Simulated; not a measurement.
# Timings for CH2Ge3: r²SCAN, CCSD(T) and more

CH2Ge3 (SMILES [CH2]1[Ge]2=[Ge]=[Ge]12) has 6 atoms, and is taken here as neutral and with spin multiplicity 1. A run at the CCSD(T)/def2-SVP level (120 basis functions) needed 16 s, on 2 threads of an Arm Neoverse V2. Every run below took under a minute.

Neighbour distances: Ge–Ge 2.40 to 2.52 Å, Ge–C 2.00 Å, C–H 1.10 Å. Single points, run with an electronic-structure code. Each one ran with 2 threads of an Arm Neoverse V2.
- PBE0 (def2-TZVPD, 217 functions; also forces): 11 s; energy −6269.50200 hartree, HOMO–LUMO gap 3.63 eV, dipole 1.67 D
- MP2 (def2-TZVPP, 203 functions; 28 frozen orbitals): 6.9 s; energy −6266.01076 hartree, correlation energy −0.90078 hartree
- CCSD(T) (def2-SVP, 120 functions; 28 frozen orbitals): 16 s; energy −6265.10426 hartree, correlation energy −0.83138 hartree

No ratio to PBE0/def2-TZVPD is drawn for MP2/def2-TZVPP or CCSD(T)/def2-SVP, since the runs differ in settings.

Another geometry was used too. Neighbour distances: Ge–Ge 2.40 to 2.55 Å, Ge–C 2.00 to 2.01 Å, C–H 1.09 Å. Single point, run with an electronic-structure code. Settings: def2-SVP (120 functions); no search from other starts. r²SCAN-D4 took 2.2 s on 2 threads of an Arm Neoverse V2. Result: energy −6269.46922 hartree.

The CCSD(T)/def2-SVP run was launched with `dft run input.yaml --threads 2 --pin off --max-ram 4350MiB --events-out events.jsonl --progress --plain --runs-dir runs`.

Times are wall-clock times, each measured once on a host shared with other jobs, which makes it rough. The program was a development build of December 2026, and later builds may differ in speed. Unless noted, its times include a search for a lower state from other starts. The results hold for the settings shown, and need not be converged.
